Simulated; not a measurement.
# Timings for MoO: PBE, CCSDT(Q) and more

MoO has 2 atoms, and is taken here with a charge of +1 and with spin multiplicity 2. A run at the CCSDT(Q)/def2-SVP level (45 basis functions) finished in 55 s, on 1 thread of an Arm Neoverse V1.

Neighbour distances: Mo–O 1.62 Å. Single points, computed with an electronic-structure code. Settings: core potential.

| Method | Basis | Energy (hartree) | Correlation energy (hartree) | Wall time | Hardware | Notes |
| --- | --- | --- | --- | --- | --- | --- |
| LDA | def2-SVP (45 functions) | −142.32585 | – | 7.0 s | 1 thread, Arm Neoverse V1 | unrestricted |
| PBE | def2-SVP (45 functions) | −142.95612 | – | 12 s | 1 thread, Arm Neoverse V1 | unrestricted |
| B97M-V | def2-SVP (45 functions) | −142.96966 | – | 36 s | 1 thread, Arm Neoverse V1 | unrestricted |
| r²SCAN | def2-SVP (45 functions) | −142.99595 | – | 20 s | 1 thread, Arm Neoverse V1 | unrestricted |
| HF | def2-SVP (45 functions) | −141.99645 | – | 4.4 s | 1 thread, Arm Neoverse V1 | unrestricted |
| B3LYP | def2-SVP (45 functions) | −143.01837 | – | 6.5 s | 1 thread, Arm Neoverse V1 | unrestricted |
| PBE0 | def2-SVP (45 functions) | −142.90349 | – | 7.0 s | 1 thread, Arm Neoverse V1 | unrestricted |
| ωB97M-V | def2-SVP (45 functions) | −142.88484 | – | 22 s | 1 thread, Arm Neoverse V1 | unrestricted |
| B2PLYP | def2-SVP (45 functions) | −142.76557 | – | 15 s | 1 thread, Arm Neoverse V1 | 5 frozen orbitals; unrestricted |
| RPA@PBE | def2-SVP (45 functions) | −142.45203 | −0.49064 | 13 s | 1 thread, Arm Neoverse V1 | 5 frozen orbitals; unrestricted |
| CCSD(T) | def2-TZVPP (87 functions) | −142.53947 | −0.41738 | 46 s | 1 × NVIDIA H100 + 2 threads, AMD EPYC 7R13 (Zen 3) | 5 frozen orbitals; unrestricted |
| CCSDT(Q) | def2-SVP (45 functions) | −142.33414 | −0.34619 | 55 s | 1 thread, Arm Neoverse V1 | 5 frozen orbitals; restricted open-shell |

No ratio to PBE/def2-SVP is drawn for the higher levels, because of different hardware or settings or searches for a lower state. ⟨S²⟩ of the unrestricted determinant reaches 1.54, against 0.75 for a pure spin state. The T1 diagnostic reaches 0.049, so coupled cluster is less dependable here than usual. A busy host probably lengthened the run of CCSD(T)/def2-TZVPP.

The CCSDT(Q)/def2-SVP run was launched with `dft run in.yaml --threads 1 --pin off --events-out ev --progress --plain --max-ram 2393MiB`.

Each time is the wall time of a single run on a shared host, where other jobs can slow it. Other jobs may have used the GPU too. The times of the program are those of a development build of December 2026. Unless noted, its times include a search for a lower state from other starts. The results hold for the settings shown, and need not be converged.
